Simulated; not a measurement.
How long does CCSD(T) take for CH6B2?

CH6B2 has 9 atoms, and is taken here as neutral and with spin multiplicity 1. A run at the CCSD(T)/def2-TZVPP level (177 basis functions) finished in 49 s, on 2 threads of an AMD EPYC.

Neighbour distances: B–C 1.48 to 1.68 Å, B–B 1.75 Å, C–H 1.08 Å, B–H 1.19 to 1.41 Å. Single points, run with an electronic-structure code. Settings: def2-TZVPP (177 functions). Each one ran with 2 threads of an AMD EPYC.

Method     Energy (hartree)  Correlation energy (hartree)  HOMO–LUMO gap (eV)  Wall time  Notes
PBE-D4     −91.24548         –                             –                   4.1 s
r²SCAN-D4  −91.33051         –                             –                   7.0 s
B3LYP-D4   −91.41620         –                             –                   6.0 s
PBE0-D4    −91.26972         –                             6.19                5.5 s
ωB97M-V    −91.32767         –                             –                   14 s
CCSD(T)    −91.15515         −0.45970                      –                   49 s       3 frozen orbitals

With matching settings and hardware, r²SCAN-D4 took about 1.7 times as long as PBE-D4, ωB97M-V about 3.4 times and CCSD(T) about 12 times.

The CCSD(T) run was launched with:
    dft run in.yaml --threads 2 --pin off --events-out ev --progress --plain --max-ram 4352MiB

Each time is the wall time of a single run on a shared host, where other jobs can slow it. The program was a development build of December 2026, and later builds may differ in speed. Unless noted, its times include a search for a lower state from other starts. The results hold for the settings shown, and need not be converged.
